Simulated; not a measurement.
# What HF and r²SCAN cost for BSi2H3

BSi2H3 (SMILES [BH2-]1[Si+]=[SiH]1) has 6 atoms, and is taken here as neutral and with spin multiplicity 1. A run at the r²SCAN-D4/def2-SVP level (65 basis functions) took 8.2 s, on 1 thread of an Intel Xeon at 2.5 GHz (Skylake/Cascade Lake). Every run below took under ten seconds.

Neighbour distances: Si–Si 2.30 Å, B–Si 1.95 to 2.13 Å, Si–H 1.49 Å, B–H 1.19 Å. Single points, computed with an electronic-structure code. Hardware for each run: 1 thread of an Intel Xeon at 2.5 GHz (Skylake/Cascade Lake).

| Method | Basis | Energy (hartree) | Wall time | Notes |
| --- | --- | --- | --- | --- |
| r²SCAN-D4 | def2-SVP (65 functions) | −605.19248 | 8.2 s | no search from other starts |
| HF | STO-3G (26 functions) | −597.11711 | 1.4 s |  |

No cost ratio is given, since the runs differ in settings. A busy host probably lengthened the run of r²SCAN-D4/def2-SVP.

The r²SCAN-D4/def2-SVP run was launched with `dft run input.yaml --threads 1 --pin off --max-ram 2610MiB --events-out events.jsonl --progress --plain --runs-dir runs`.

Times are wall-clock times, each measured once on a host shared with other jobs, which makes it rough. The times of the program are those of a development build of December 2026. Unless noted, its times include a search for a lower state from other starts. Results belong to these settings; their convergence is not shown here.
